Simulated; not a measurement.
# ZnTe2: results and run times by method

ZnTe2 has 3 atoms, and is taken here with a charge of +1 and with spin multiplicity 2. A run at the PBE0-D4/def2-TZVP level (148 basis functions) needed 6.0 s, on 4 threads of an Arm Neoverse V1, building on an earlier run. Every run below took under ten seconds.

Neighbour distances: Te–Te 3.03 Å, Zn–Te 2.50 Å. Single points, run with an electronic-structure code. Settings: def2-TZVP (148 functions); unrestricted; no search from other starts; core potential; started from an earlier run. Hardware for each run: 4 threads of an Arm Neoverse V1.

| Method | Energy (hartree) | Wall time |
| --- | --- | --- |
| PBE-D4 | −2314.94457 | 3.0 s |
| r²SCAN-D4 | −2315.40694 | 8.0 s |
| PBE0-D4 | −2314.98724 | 6.0 s |

No ratio to PBE-D4 is drawn for r²SCAN-D4 or PBE0-D4, because of a start from an earlier run.

The PBE0-D4 run was launched with `dft run in.yaml --threads 4 --pin off --events-out ev --progress --plain --max-ram 3916MiB`.

Times are wall-clock times, each measured once on a host shared with other jobs, which makes it rough. The times of the program are those of a development build of December 2026. Results belong to these settings; their convergence is not shown here.
